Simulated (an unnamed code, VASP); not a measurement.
AmO at 2 levels of theory: results, times and hardware

The system is a crystal of composition AmO. A run at the r²SCAN level (2 atoms, 12×12×10 k mesh) needed 37 s in the unnamed code, on 2 threads of an Intel Xeon Gold 6455B (Sapphire Rapids).

Cell: 2 atoms, space group P-6m2, edges of 3.472, 3.472 and 3.173 Å, angles of 90°, 90° and 120°, 16.56 Å³ per atom. Single point with forces, stress, populations and fields on a grid, run with VASP 6.6.1. Settings: plane waves to 600 eV with PAW (Am, O); a 6×6×6 k mesh; spin-polarised; PBE with 1 MPI rank on an Intel Xeon Platinum 8375C (Ice Lake). Result: no gap, pressure −1.2 GPa, net moment 6.99 μB.

Another cell: 2 atoms, space group P-6m2, edges of 3.466, 3.466 and 3.144 Å, angles of 90°, 90° and 120°, 16.35 Å³ per atom. Single point with forces and stress, run with the unnamed code. Settings: plane waves to 500 eV with PAW; a 12×12×10 k mesh; no spin polarisation. r²SCAN took 37 s on 2 threads of an Intel Xeon Gold 6455B (Sapphire Rapids). Result: no gap, pressure −12.6 GPa, largest force 0.095 eV/Å.

The r²SCAN run was launched with:
    dft run input.yaml --threads 2 --pin off --max-ram 3072MiB --backend cpu --events-out ev --progress --plain --runs-dir out

Times are wall-clock times, each measured once on a shared host, where other jobs can slow it. The unnamed code was a development build of December 2026, and later builds may differ in speed. Some runs may not have reached the lowest state. Results belong to these settings; their convergence is not shown here.
